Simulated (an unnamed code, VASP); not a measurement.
# How long does HSE06 take for Ga2SbP?

The system is a crystal of composition Ga2SbP. A run at the HSE06 level (8 atoms, 4×2×2 k mesh) finished in 56 s in the unnamed code, on 4 threads of an Intel Xeon 6975P-C (Granite Rapids).

Cell: 8 atoms, space group Pmc2_1, edges of 4.077, 7.069 and 6.726 Å, angles of 90°, 24.23 Å³ per atom. Single points with forces, stress and bands on a path, run with the unnamed code. Settings: no spin polarisation. Hardware for each run: 4 threads of an Intel Xeon 6975P-C (Granite Rapids).

| Method | Basis | k mesh | Gap (eV) | Pressure (GPa) | Largest force (eV/Å) | Wall time | Notes |
| --- | --- | --- | --- | --- | --- | --- | --- |
| PBE | PAW, 420 eV | 6×4×4 | 0.19 | 2.1 | 0.049 | 11 s |  |
| r²SCAN | PAW, 500 eV | 6×4×4 | 0.52 | 0.0 | 0.001 | 10 s |  |
| HSE06 | PAW, 420 eV | 4×2×2 | 0.89 | 0.3 | 0.065 | 56 s |  |
| PBE0 | PAW, 420 eV | 4×2×2 | 1.54 | 0.1 | 0.065 | 55 s | also fields on a grid |

No ratio to PBE is drawn for r²SCAN, HSE06 or PBE0, since the runs differ in settings.

The cell is the same as above. Single points with forces and stress, computed with VASP 6.6.1. Settings: no spin polarisation.

| Method | Basis | k mesh | Gap (eV) | Pressure (GPa) | Largest force (eV/Å) | Hardware |
| --- | --- | --- | --- | --- | --- | --- |
| PBE | PAW (Ga_d, P, Sb), 500 eV | 6×4×4 | 0.18 | 2.2 | 0.058 | 1 MPI rank, AMD EPYC (Zen 5) |
| r²SCAN | PAW (Ga_d, P, Sb), 550 eV | 6×4×4 | 0.51 | 0.1 | 0.021 | 1 MPI rank, Intel Xeon |
| HSE06 | PAW (Ga_d, P, Sb), 400 eV | 4×2×2 | 0.91 | −0.3 | 0.109 | 1 MPI rank, Intel Xeon |

Starting cell: 8 atoms, space group Pmc2_1, edges of 4.126, 7.150 and 6.793 Å, angles of 90°, 25.05 Å³ per atom. Relaxation of cell and atoms, run with the unnamed code. Settings: plane waves to 500 eV with PAW; a 6×4×4 k mesh; no spin polarisation. r²SCAN took 36 s on 4 threads of an Intel Xeon 6975P-C (Granite Rapids). Result: relaxed volume 24.23 Å³/atom, gap 0.52 eV.

The HSE06 (unnamed code) run was launched with `dft run input.yaml --threads 4 --pin off --max-ram 6451MiB --backend cpu --events-out ev --progress --plain --runs-dir out`.

Each time is the wall time of a single run on a host shared with other jobs, which makes it rough. The times of the unnamed code are those of a development build of December 2026. Gaps are read on the k mesh, which can miss the band edges. Results belong to these settings; their convergence is not shown here.
